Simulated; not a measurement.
# Timings for C5H3FN2O: r²SCAN, CCSD(T) and more

C5H3FN2O (SMILES O=Cc1cncc(F)n1) has 12 atoms, and is taken here as neutral and with spin multiplicity 1. A run at the CCSD(T)/def2-SVP level (141 basis functions) finished in 1.8 min, on 2 threads of an Intel Xeon at 2.5 GHz (Skylake/Cascade Lake). Every run below took under five minutes.

Neighbour distances include: C–F 1.33 Å, C–O 1.21 Å, C–N 1.31 to 1.34 Å, C–C 1.40 to 1.49 Å. Single points, run with an electronic-structure code. Each one ran with 2 threads of an Intel Xeon at 2.5 GHz (Skylake/Cascade Lake).

| Method | Basis | Energy (hartree) | Correlation energy (hartree) | Wall time | Notes |
| --- | --- | --- | --- | --- | --- |
| MP2 | def2-TZVPP (321 functions) | −476.07587 | −1.62855 | 44 s | 9 frozen orbitals |
| CCSD(T) | def2-SVP (141 functions) | −475.28364 | −1.39079 | 1.8 min | 9 frozen orbitals |

No ratio is drawn from the two times, since the runs differ in settings.

Another geometry was used too. Neighbour distances include: C–F 1.33 Å, C–O 1.20 Å, C–N 1.31 to 1.33 Å, C–C 1.40 to 1.48 Å. Single point, run with an electronic-structure code. Settings: def2-SVP (141 functions); no search from other starts. r²SCAN-D4 took 6.3 s on 2 threads of an Intel Xeon at 2.5 GHz (Skylake/Cascade Lake). Result: energy −476.28140 hartree, HOMO–LUMO gap 2.83 eV.

The CCSD(T)/def2-SVP run was launched with `dft run input.yaml --threads 2 --pin off --max-ram 5220MiB --events-out events.jsonl --progress --plain --runs-dir runs`.

Each time is the wall time of a single run on a host shared with other jobs, which makes it rough. The program was a development build of December 2026, and later builds may differ in speed. Unless noted, its times include a search for a lower state from other starts. Results belong to these settings; their convergence is not shown here.
